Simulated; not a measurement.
# What PBE and CCSD(T) cost for GaClF

GaClF has 3 atoms, and is taken here with a charge of −1 and with spin multiplicity 1. A run at the CCSD(T)/def2-TZVPP level (121 basis functions) finished in 8.7 s, on 1 thread of an Arm Neoverse V2. Every run below took under ten seconds.

Neighbour distances: Ga–Cl 2.39 Å, Ga–F 1.83 Å. Single points, run with an electronic-structure code. Settings: def2-TZVPP (121 functions). Hardware for each run: 1 thread of an Arm Neoverse V2.

| Method | Energy (hartree) | Correlation energy (hartree) | Wall time | Notes |
| --- | --- | --- | --- | --- |
| BLYP | −2485.19062 | – | 1.4 s |  |
| PBE | −2484.55001 | – | 1.6 s |  |
| r²SCAN | −2485.03969 | – | 4.5 s |  |
| HF | −2482.39075 | – | 1.4 s |  |
| B3LYP | −2485.19230 | – | 2.3 s |  |
| PBE0-D4 | −2484.62210 | – | 2.2 s |  |
| ωB97M-V | −2484.97527 | – | 8.1 s |  |
| B2PLYP | −2484.57754 | – | 4.5 s | 15 frozen orbitals |
| MP2 | −2483.05346 | −0.66268 | 2.0 s | 15 frozen orbitals |
| RPA@PBE | −2483.35164 | −1.01539 | 3.6 s | 15 frozen orbitals |
| CCSD(T) | −2483.09120 | −0.70042 | 8.7 s | 15 frozen orbitals |

With matching settings and hardware, B2PLYP took about 2.9 times as long as PBE, MP2 about 1.3 times and RPA@PBE about 2.3 times. No ratio to PBE is drawn for CCSD(T), since the runs differ in settings. MP2 gives 95 % of the correlation energy of CCSD(T).

The CCSD(T) run was launched with `dft run run.yaml --threads 1 --pin off --max-ram 3480MiB --events-out events.jsonl --progress --plain --runs-dir runs`.

Each time is the wall time of a single run on a host shared with other jobs, which makes it rough. The times of the program are those of a development build of December 2026. Unless noted, its times include a search for a lower state from other starts. Results belong to these settings; their convergence is not shown here.
